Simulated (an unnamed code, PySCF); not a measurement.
# C4H6O4: results and run times by method

C4H6O4 (SMILES COC(=O)COC=O) has 14 atoms, and is taken here as neutral and with spin multiplicity 1. A run at the CCSD(T)/def2-SVP level (142 basis functions) took 44 s in the unnamed code, on 4 threads of an Arm Neoverse V1.

Neighbour distances: C–O 1.19 to 1.43 Å, C–C 1.53 Å, C–H 1.09 to 1.10 Å. NMR calculations, run with PySCF 2.14.0 (with in-house routines). Settings: density fitting. Each one ran with 1 thread of an Arm Neoverse V2.

| Method | Basis | Mean C shielding (ppm) | Mean H shielding (ppm) | HOMO–LUMO gap (eV) | Notes |
| --- | --- | --- | --- | --- | --- |
| PW91 | 3-21G (84 functions) | 107.4 | 27.84 | 5.49 | also field gradients and fields on a grid |
| B3LYP | def2-SVPD (220 functions) | 82.3 | 26.91 | 7.77 | continuum solvent, cyclohexane |
| PBE0 | Sadlej pVTZ (246 functions) | 81.8 | 26.86 | 8.18 |  |

No ratio to PW91/3-21G is drawn for B3LYP/def2-SVPD or PBE0, since the runs differ in settings.

Another geometry was used too. Neighbour distances: C–O 1.20 to 1.42 Å, C–C 1.52 Å, C–H 1.10 to 1.11 Å. Single points, computed with the unnamed code. Hardware for each run: 4 threads of an Arm Neoverse V1.

| Method | Basis | Energy (hartree) | Correlation energy (hartree) | Wall time | Notes |
| --- | --- | --- | --- | --- | --- |
| MP2 | def2-TZVPP (332 functions) | −456.18630 | −1.56930 | 9.3 s | 8 frozen orbitals |
| CCSD(T) | def2-SVP (142 functions) | −455.41565 | −1.33733 | 44 s | 8 frozen orbitals |

No cost ratio is given, since the runs differ in settings.

Another geometry was used too. Neighbour distances: C–O 1.19 to 1.42 Å, C–C 1.53 Å, C–H 1.09 to 1.10 Å. Single point, computed with the unnamed code. Settings: def2-SVP (142 functions); no search from other starts. r²SCAN-D4 took 1.9 s on 4 threads of an Arm Neoverse V1. Result: energy −456.35838 hartree.

The CCSD(T)/def2-SVP run was launched with `dft run input.yaml --threads 4 --pin off --max-ram 8700MiB --events-out events.jsonl --progress --plain --runs-dir runs`.

Times are wall-clock times, each measured once on a host shared with other jobs, which makes it rough. The unnamed code was a development build of December 2026, and later builds may differ in speed. Unless noted, its times include a search for a lower state from other starts. The results hold for the settings shown, and need not be converged.
